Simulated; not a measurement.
What PBE and MP2 cost for Au3Ag

Au3Ag has 4 atoms, and is taken here with a charge of +1 and with spin multiplicity 2. A run at the MP2/def2-TZVP level (160 basis functions) needed 4.9 s, on 4 threads of an Arm Neoverse V1, building on an earlier run. Every run below took under a minute.

Neighbour distances: Au–Au 2.64 to 2.66 Å, Au–Ag 2.70 to 2.72 Å. Single points, computed with an electronic-structure code. Settings: def2-TZVP (160 functions); unrestricted; no search from other starts; core potential; started from an earlier run. Hardware for each run: 4 threads of an Arm Neoverse V1.

Method     Energy (hartree)  Correlation energy (hartree)  Wall time  Notes
PBE-D4     −554.15320        –                             5.5 s      also forces
r²SCAN-D4  −554.23216        –                             10 s
B3LYP-D4   −554.21853        –                             7.5 s
PBE0-D4    −553.99282        –                             9.0 s
PBE-QIDH   −553.29245        –                             12 s       no frozen orbitals
MP2        −552.06398        −1.71532                      4.9 s      no frozen orbitals

No ratio to PBE-D4 is drawn for the higher levels, since the runs differ in settings.

The MP2 run was launched with:
    dft run in.yaml --threads 4 --pin off --events-out ev --progress --plain --max-ram 3916MiB

Times are wall-clock times, each measured once on a shared host, where other jobs can slow it. The program was a development build of December 2026, and later builds may differ in speed. The results hold for the settings shown, and need not be converged.
